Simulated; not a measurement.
CH4ClFO2Si at 11 levels of theory: results, times and hardware

CH4ClFO2Si (SMILES OC(F)(Cl)O[SiH3]) has 10 atoms, and is taken here as neutral and with spin multiplicity 1. A run at the CCSD(T)/def2-TZVPP level (264 basis functions) took 70 s, on 4 threads of an AMD EPYC 9R45 (Zen 5).

Neighbour distances include: C–Cl 1.79 Å, Si–O 1.67 Å, C–F 1.35 Å, C–O 1.35 to 1.37 Å. Single points, run with an electronic-structure code. Hardware for each run: 4 threads of an AMD EPYC 9R45 (Zen 5).

Method     Basis                       Energy (hartree)  Correlation energy (hartree)  HOMO–LUMO gap (eV)  Dipole (D)  Wall time  Notes
BLYP-D4    def2-TZVPP (264 functions)  −1040.64585       –                             6.41                –           0.80 s
revPBE-D4  def2-TZVPP (264 functions)  −1040.46444       –                             6.49                –           0.85 s
B97M-V     def2-TZVPP (264 functions)  −1040.40837       –                             7.14                –           2.7 s
r²SCAN-D4  def2-TZVPP (264 functions)  −1040.49620       –                             7.27                2.55        1.8 s      also forces
BHLYP-D4   def2-TZVPP (264 functions)  −1040.56053       –                             11.11               –           1.4 s
HSE06-D4   def2-TZVPP (264 functions)  −1040.09023       –                             8.08                –           1.4 s
PBE0-D4    def2-TZVPP (264 functions)  −1040.11763       –                             8.86                –           1.3 s
PBE-QIDH   def2-TZVPP (264 functions)  −1039.90620       –                             –                   –           2.4 s      14 frozen orbitals
MP2        def2-QZVPP (488 functions)  −1039.31831       −1.29833                      –                   –           8.0 s      14 frozen orbitals
RPA@PBE    def2-TZVPP (264 functions)  −1039.79011       −1.88741                      –                   –           2.0 s      14 frozen orbitals
CCSD(T)    def2-TZVPP (264 functions)  −1039.26426       −1.27924                      –                   –           70 s       14 frozen orbitals

At the same numerical settings on the same kind of machine, PBE-QIDH/def2-TZVPP took about 0.87 times as long as B97M-V/def2-TZVPP, RPA@PBE/def2-TZVPP about 0.76 times and CCSD(T)/def2-TZVPP about 26 times. A ratio under one can come from fewer iterations or a quieter host. No ratio to B97M-V/def2-TZVPP is drawn for MP2/def2-QZVPP, since the runs differ in settings.

The CCSD(T)/def2-TZVPP run was launched with:
    dft run in.yaml --threads 4 --pin off --events-out ev --progress --plain --max-ram 10444MiB

Times are wall-clock times, each measured once on a shared host, where other jobs can slow it. The program was a development build of December 2026, and later builds may differ in speed. Unless noted, its times include a search for a lower state from other starts. The results hold for the settings shown, and need not be converged.
